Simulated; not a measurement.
# CH3GaInSi: results and run times by method

CH3GaInSi has 7 atoms, and is taken here with a charge of +1 and with spin multiplicity 1. A run at the CCSD(T)/def2-SVP level (105 basis functions) finished in 9.9 s, on 2 threads of an Intel Xeon Platinum 8259CL (Cascade Lake).

Neighbour distances include: In–Si 3.03 Å, Ga–C 1.83 Å, Si–C 1.78 Å, Ga–H 1.54 Å. Single points, run with an electronic-structure code. Settings: core potential. Hardware for each run: 2 threads of an Intel Xeon Platinum 8259CL (Cascade Lake).

| Method | Basis | Energy (hartree) | Correlation energy (hartree) | Wall time | Notes |
| --- | --- | --- | --- | --- | --- |
| MP2 | def2-TZVPP (213 functions) | −2441.51258 | −0.74045 | 9.0 s | 19 frozen orbitals |
| CCSD(T) | def2-SVP (105 functions) | −2440.90455 | −0.52957 | 9.9 s | 19 frozen orbitals |

No ratio is drawn from the two times, since the runs differ in settings.

The CCSD(T)/def2-SVP run was launched with `dft run input.yaml --threads 2 --pin off --max-ram 4350MiB --events-out events.jsonl --progress --plain --runs-dir runs`.

Each time is the wall time of a single run on a shared host, where other jobs can slow it. The times of the program are those of a development build of December 2026. Unless noted, its times include a search for a lower state from other starts. The results hold for the settings shown, and need not be converged.
